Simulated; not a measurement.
# BGePH6: results and run times by method

BGePH6 (SMILES [BH2][GeH2][PH2]) has 9 atoms, and is taken here as neutral and with spin multiplicity 1. A run at the CCSD(T)/def2-TZVPP level (205 basis functions) finished in 56 s, on 2 threads of an Intel Xeon Platinum 8223CL.

Neighbour distances include: Ge–P 2.35 Å, B–Ge 2.05 Å, Ge–H 1.54 Å, P–H 1.42 Å. Single points, computed with an electronic-structure code. Hardware for each run: 2 threads of an Intel Xeon Platinum 8223CL.

| Method | Basis | Energy (hartree) | Correlation energy (hartree) | HOMO–LUMO gap (eV) | Dipole (D) | Wall time | Notes |
| --- | --- | --- | --- | --- | --- | --- | --- |
| LDA | def2-TZVPP (205 functions) | −2442.02111 | – | 2.79 | – | 1.5 s |  |
| BLYP-D4 | def2-TZVPP (205 functions) | −2446.83097 | – | 2.96 | – | 2.6 s |  |
| B97M-V | def2-TZVPP (205 functions) | −2446.32962 | – | 3.46 | – | 9.5 s |  |
| r²SCAN-D4 | def2-TZVPP (205 functions) | −2446.73548 | – | 3.49 | 0.72 | 4.5 s | also forces |
| HSE06-D4 | def2-TZVPP (205 functions) | −2446.35338 | – | 4.17 | – | 3.7 s |  |
| PBE0-D4 | def2-TZVPP (205 functions) | −2446.36294 | – | 4.94 | – | 3.4 s |  |
| r²SCANh-D4 | def2-TZVPP (205 functions) | −2446.72602 | – | 4.20 | – | 4.7 s |  |
| PBE-QIDH | def2-TZVPP (205 functions) | −2445.93939 | – | – | – | 6.5 s | 15 frozen orbitals |
| MP2 | def2-QZVPP (396 functions) | −2445.12633 | −0.80472 | – | – | 23 s | 15 frozen orbitals |
| RPA@PBE | def2-TZVPP (205 functions) | −2445.14601 | −0.93052 | – | – | 4.6 s | 15 frozen orbitals |
| CCSD(T) | def2-TZVPP (205 functions) | −2444.86035 | −0.59163 | – | – | 56 s | 15 frozen orbitals |

On like hardware and at like settings, PBE-QIDH/def2-TZVPP took about 4.3 times as long as LDA/def2-TZVPP, RPA@PBE/def2-TZVPP about 3.1 times and CCSD(T)/def2-TZVPP about 37 times. No ratio to LDA/def2-TZVPP is drawn for r²SCAN-D4/def2-TZVPP or MP2/def2-QZVPP, since the runs differ in settings.

The CCSD(T)/def2-TZVPP run was launched with `dft run in.yaml --threads 2 --pin off --events-out ev --progress --plain --max-ram 4352MiB`.

Each time is the wall time of a single run on a host shared with other jobs, which makes it rough. The program was a development build of December 2026, and later builds may differ in speed. Unless noted, its times include a search for a lower state from other starts. The results hold for the settings shown, and need not be converged.
